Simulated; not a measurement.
What PBE and CCSD(T) cost for CH4BClSi

CH4BClSi has 8 atoms, and is taken here as neutral and with spin multiplicity 1. A run at the CCSD(T)/def2-TZVPP level (202 basis functions) took 62 s, on 2 threads of an Arm Neoverse V2. Every run below took under five minutes.

Neighbour distances include: Si–C 1.63 Å, B–Si 1.95 Å, Cl–H 1.28 Å, C–H 1.08 Å. No bond of normal length joins CH3BSi and HCl, which come within 2.94 Å. Single points, computed with an electronic-structure code. Settings: def2-TZVPP (202 functions). Hardware for each run: 2 threads of an Arm Neoverse V2.

Method     Energy (hartree)  Correlation energy (hartree)  HOMO–LUMO gap (eV)  Wall time  Notes
PBE-D4     −814.50495        –                             –                   2.1 s
r²SCAN-D4  −814.83051        –                             –                   4.6 s
B3LYP-D4   −814.98661        –                             –                   3.0 s
PBE0-D4    −814.56778        –                             3.38                3.0 s
ωB97M-V    −814.84118        –                             –                   10 s
CCSD(T)    −813.84331        −0.67334                      –                   62 s       12 frozen orbitals

On like hardware and at like settings, r²SCAN-D4 took about 2.1 times as long as PBE-D4, ωB97M-V about 4.7 times and CCSD(T) about 29 times.

The CCSD(T) run was launched with:
    dft run in.yaml --threads 2 --pin off --events-out ev --progress --plain --max-ram 4352MiB

Times are wall-clock times, each measured once on a host shared with other jobs, which makes it rough. The times of the program are those of a development build of December 2026. Unless noted, its times include a search for a lower state from other starts. Results belong to these settings; their convergence is not shown here.
